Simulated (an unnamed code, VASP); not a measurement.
# H: results and run times by method

The system is a crystal of composition H. A run at the r²SCAN level (8 atoms, 4×4×4 k mesh) took 6.4 min in VASP, with 1 MPI rank on an AMD EPYC 9R45 (Zen 5).

Cell: 8 atoms, space group P2_12_12_1, edges of 7.177, 7.187 and 7.208 Å, angles of 90°, 46.48 Å³ per atom. Single points with forces and stress, run with VASP 6.6.1. Settings: plane waves to 520 eV with PAW (H); a 4×4×4 k mesh; no spin polarisation.

| Method | Gap (eV) | Pressure (GPa) | Largest force (eV/Å) | Wall time | Hardware | Notes |
| --- | --- | --- | --- | --- | --- | --- |
| PBE | 9.79 | 0.1 | 0.319 | 62 s | 1 MPI rank, Intel Xeon 6975P-C (Granite Rapids) |  |
| PBEsol | 9.76 | 0.2 | 0.611 | 75 s | 1 MPI rank, Intel Xeon 6975P-C (Granite Rapids) |  |
| r²SCAN | 11.42 | 0.0 | 0.006 | 6.4 min | 1 MPI rank, AMD EPYC 9R45 (Zen 5) | also fields on a grid |

No ratio to PBE is drawn for r²SCAN, since the runs differ in hardware and settings. From PBE to r²SCAN the gap goes from 9.79 to 11.42 eV. The time of r²SCAN includes a first step with PBE, which took 59 s.

Starting cell: 8 atoms, space group P2_12_12_1, edges of 5.331, 3.282 and 5.997 Å, angles of 90°, 13.12 Å³ per atom. Relaxation of cell and atoms, computed with the unnamed code. Settings: plane waves to 500 eV with PAW; a 4×6×4 k mesh; no spin polarisation; r²SCAN. Result: relaxed volume 16.11 Å³/atom, gap 10.62 eV.

Each step of the r²SCAN (VASP) run was launched with `mpirun -np 1 vasp_std > vasp.out`.

Times are wall-clock times, each measured once on a host shared with other jobs, which makes it rough. Gaps are read on the k mesh, which can miss the band edges. Results belong to these settings; their convergence is not shown here.
